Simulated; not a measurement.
# Timings for SnNH4OCl3: HF and B3LYP

SnNH4OCl3 has 10 atoms, and is taken here as neutral and with spin multiplicity 1. A geometry optimisation at the B3LYP-D4/def2-SVP level (128 basis functions) took 24 s, on 4 threads of an Intel Xeon 6975P-C (Granite Rapids). Every run below took under five minutes.

Neighbour distances at the start: Sn–Cl 2.35 to 2.37 Å, Sn–N 2.08 Å, O–H 0.97 to 0.99 Å, N–H 1.02 to 1.03 Å. No bond of normal length joins SnNH2Cl3 and H2O, which come within 2.26 Å. Geometry optimisation, computed with an electronic-structure code. Settings: def2-SVP (128 functions); core potential. B3LYP-D4 took 24 s on 4 threads of an Intel Xeon 6975P-C (Granite Rapids). Result: energy −1727.01956 hartree, dipole 4.12 D.

Neighbour distances at the start: Sn–Cl 2.32 to 2.34 Å, Sn–N 2.06 Å, O–H 0.95 to 0.97 Å, N–H 1.01 Å. No bond of normal length joins SnNH2Cl3 and H2O, which come within 2.24 Å. Geometry optimisation, run with an electronic-structure code. Settings: def2-SVP (128 functions); core potential. HF took 62 s on 2 threads of an Arm Neoverse V1. Result: energy −1723.10721 hartree, dipole 5.00 D.

The B3LYP-D4 run was launched with `dft run input.yaml --threads 4 --pin off --max-ram 5120MiB --backend cpu --events-out ev --progress --plain --runs-dir out`.

Times are wall-clock times, each measured once on a shared host, where other jobs can slow it. The program was a development build of December 2026, and later builds may differ in speed. Unless noted, its times include a search for a lower state from other starts. Results belong to these settings; their convergence is not shown here.
